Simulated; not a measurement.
# Cd48PSe47: results and run times by method

The system is a supercell of composition Cd48PSe47. A run at the HSE06 level (96 atoms, 1×1×1 shifted k mesh) needed 10 min, on one NVIDIA GB300 GPU and 8 threads of an Arm Neoverse V2.

Cell: 96 atoms, edges of 12.907, 14.903 and 14.042 Å, angles of 90°, 28.13 Å³ per atom. Single point with forces, populations and analysis of states, run with an electronic-structure code. Settings: plane waves to 420 eV with PAW; a 1×1×1 shifted k mesh; spin-polarised; symmetry off. HSE06 took 10 min on one NVIDIA GB300 GPU and 8 threads of an Arm Neoverse V2. Result: largest force 0.434 eV/Å.

At one k point in this cell, the results of HSE06 may be off.

Starting cell: 96 atoms, edges of 12.907, 14.903 and 14.042 Å, angles of 90°, 28.13 Å³ per atom. Its atoms' positions may differ from those above. Relaxation of the atoms, run with an electronic-structure code. Further output: populations. Settings: plane waves to 420 eV with PAW; a 1×1×1 shifted k mesh; spin-polarised; symmetry off. PBEsol took 33 s on one NVIDIA GB300 GPU and 8 threads of an Arm Neoverse V2. Result: gap 0.08 eV, net moment 0.96 μB.

The HSE06 run was launched with `dft run in.yaml --threads 8 --pin off --max-ram 118750MiB --runs-dir r --events-out ev --progress --plain --backend cuda --devices 0,`.

Each time is the wall time of a single run on a shared host, where other jobs can slow it. Other jobs may have used the GPU too. The program was a development build of December 2026, and later builds may differ in speed. With spin, its times can include a search for a lower state. Gaps lie between the cell's highest filled and lowest empty level on the k mesh. The results hold for the settings shown, and need not be converged.
